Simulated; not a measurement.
# SiC: results and run times by method

The system is a periodic cell of composition SiC. A run at the HSE06 level (96 atoms, 1×1×1 shifted k mesh) finished in 26 s, on one NVIDIA GB300 GPU and 8 threads of an Arm Neoverse V2.

Cell: 96 atoms, space group P1, edges of 9.234, 10.663 and 10.076 Å, angles of 90°, 10.33 Å³ per atom. Single points with forces, populations and analysis of states, run with an electronic-structure code. Settings: plane waves to 420 eV with PAW; a 1×1×1 shifted k mesh; no spin polarisation; symmetry off. Each one ran with one NVIDIA GB300 GPU and 8 threads of an Arm Neoverse V2.
- PBE: 3.6 s; gap 1.16 eV, largest force 24.146 eV/Å
- HSE06: 26 s; largest force 24.668 eV/Å

No ratio is drawn from the two times, because of a GPU on a shared host. At one k point in this cell, the results of HSE06 may be off. The forces show that the atoms are well away from equilibrium.

Each time is the wall time of a single run on a shared host, where other jobs can slow it. Other jobs may have used the GPU too. The program was a development build of December 2026, and later builds may differ in speed. Gaps are read on the k mesh, which can miss the band edges. Results belong to these settings; their convergence is not shown here.
